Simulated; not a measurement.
LaTaO4 at 2 levels of theory: results, times and hardware

The system is a periodic cell of composition LaTaO4. A relaxation of cell and atoms at the r²SCAN+rVV10 level (6 atoms, 6×6×6 k mesh) took 2.2 min, on 2 threads of an AMD EPYC 7R43 (Zen 3). Every run below took under five minutes.

Starting cell: 6 atoms, edges of 6.705 Å, angles of 120.2°, 120.2° and 89.7°, 35.41 Å³ per atom. Relaxation of cell and atoms, run with an electronic-structure code. Further output: fields on a grid. Settings: plane waves to 500 eV with PAW; a 6×6×6 k mesh; no spin polarisation. r²SCAN+rVV10 took 2.2 min on 2 threads of an AMD EPYC 7R43 (Zen 3). Result: relaxed volume 35.74 Å³/atom, gap 4.87 eV.

Starting cell: 6 atoms, space group P1, edges of 6.720, 6.658 and 6.717 Å, angles of 120.1°, 120.3° and 89.2°, 35.43 Å³ per atom. Relaxation of cell and atoms, computed with an electronic-structure code. Settings: plane waves to 420 eV with PAW; a 4×4×4 k mesh; no spin polarisation. PBEsol took 43 s on 2 threads of an AMD EPYC 7R43 (Zen 3). Result: relaxed volume 35.41 Å³/atom, gap 4.55 eV.

The r²SCAN+rVV10 run was launched with:
    dft run input.yaml --threads 2 --pin off --max-ram 2211MiB --backend cpu --events-out ev --progress --plain --runs-dir out

Times are wall-clock times, each measured once on a shared host, where other jobs can slow it. The times of the program are those of a development build of December 2026. Gaps are read on the k mesh, which can miss the band edges. The results hold for the settings shown, and need not be converged.
